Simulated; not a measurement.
What LDA and CCSD(T) cost for Si2NH4Br

Si2NH4Br (SMILES Br[SiH]1N[SiH2]1) has 8 atoms, and is taken here as neutral and with spin multiplicity 1. A run at the CCSD(T)/def2-TZVPP level (219 basis functions) took 50 s, on 4 threads of an Intel Xeon Platinum 8488C (Sapphire Rapids). Every run below took under a minute.

Neighbour distances include: Si–Br 2.22 Å, Si–Si 2.22 Å, Si–N 1.71 to 1.74 Å, Si–H 1.48 to 1.49 Å. Single points, run with an electronic-structure code. Each one ran with 4 threads of an Intel Xeon Platinum 8488C (Sapphire Rapids).

Method        Basis                       Energy (hartree)  Correlation energy (hartree)  HOMO–LUMO gap (eV)  Dipole (D)  Wall time  Notes
LDA           def2-TZVPP (219 functions)  −3204.05522       –                             4.38                –           1.4 s
BLYP-D4       def2-TZVPP (219 functions)  −3210.40624       –                             4.46                –           1.6 s
B97M-V        def2-TZVPP (219 functions)  −3209.77489       –                             4.91                –           4.3 s
r²SCAN-D4     def2-TZVPP (219 functions)  −3210.29858       –                             4.99                1.83        3.1 s      also forces
CAM-B3LYP-D4  def2-TZVPP (219 functions)  −3210.50971       –                             8.61                –           2.4 s
HSE06-D4      def2-TZVPP (219 functions)  −3209.78320       –                             5.61                –           2.4 s
PBE0-D4       def2-TZVPP (219 functions)  −3209.79500       –                             6.37                –           2.7 s
PBE-QIDH      def2-TZVPP (219 functions)  −3209.30049       –                             –                   –           3.7 s      20 frozen orbitals
MP2           def2-QZVPP (406 functions)  −3208.29591       −1.07034                      –                   –           13 s       20 frozen orbitals
RPA@PBE       def2-TZVPP (219 functions)  −3208.27125       −1.17577                      –                   –           2.8 s      20 frozen orbitals
CCSD(T)       def2-TZVPP (219 functions)  −3207.93940       −0.78403                      –                   –           50 s       20 frozen orbitals

On like hardware and at like settings, PBE-QIDH/def2-TZVPP took about 2.7 times as long as LDA/def2-TZVPP, RPA@PBE/def2-TZVPP about 2.1 times and CCSD(T)/def2-TZVPP about 37 times. No ratio to LDA/def2-TZVPP is drawn for r²SCAN-D4/def2-TZVPP or MP2/def2-QZVPP, since the runs differ in settings.

The CCSD(T)/def2-TZVPP run was launched with:
    dft run in.yaml --threads 4 --pin off --events-out ev --progress --plain --max-ram 10444MiB

Times are wall-clock times, each measured once on a shared host, where other jobs can slow it. The times of the program are those of a development build of December 2026. Unless noted, its times include a search for a lower state from other starts. The results hold for the settings shown, and need not be converged.
